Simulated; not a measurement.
# Cu2F at 4 levels of theory: results, times and hardware

Cu2F has 3 atoms, and is taken here with a charge of −1 and with spin multiplicity 1. A run at the CCSD(T)/def2-TZVPD level (136 basis functions) needed 9.5 s, on 4 threads of an Arm Neoverse V1, building on an earlier run. Every run below took under ten seconds.

Neighbour distances: Cu–Cu 2.33 Å, Cu–F 1.93 Å. Single points, computed with an electronic-structure code. Settings: def2-TZVPD (136 functions). Each run used 4 threads of an Arm Neoverse V1.

| Method | Energy (hartree) | Correlation energy (hartree) | HOMO–LUMO gap (eV) | Wall time | Notes |
| --- | --- | --- | --- | --- | --- |
| PBE-D4 | −3380.42323 | – | 0.68 | 1.2 s | no search from other starts; started from an earlier run |
| r²SCAN-D4 | −3380.92159 | – | 0.78 | 2.8 s | no search from other starts; started from an earlier run |
| PBE0-D4 | −3380.39816 | – | 1.89 | 1.7 s |  |
| CCSD(T) | −3378.43588 | −1.07681 | – | 9.5 s | 19 frozen orbitals; no search from other starts; started from an earlier run |

No ratio to PBE-D4 is drawn for r²SCAN-D4, PBE0-D4 or CCSD(T), because of different settings or a start from an earlier run. The highest filled level lies above zero in at least one run, where the extra charge is then held only by the finite basis.

The CCSD(T) run was launched with `dft run in.yaml --threads 4 --pin off --events-out ev --progress --plain --max-ram 3916MiB`.

Times are wall-clock times, each measured once on a host shared with other jobs, which makes it rough. The times of the program are those of a development build of December 2026. Unless noted, its times include a search for a lower state from other starts. The results hold for the settings shown, and need not be converged.
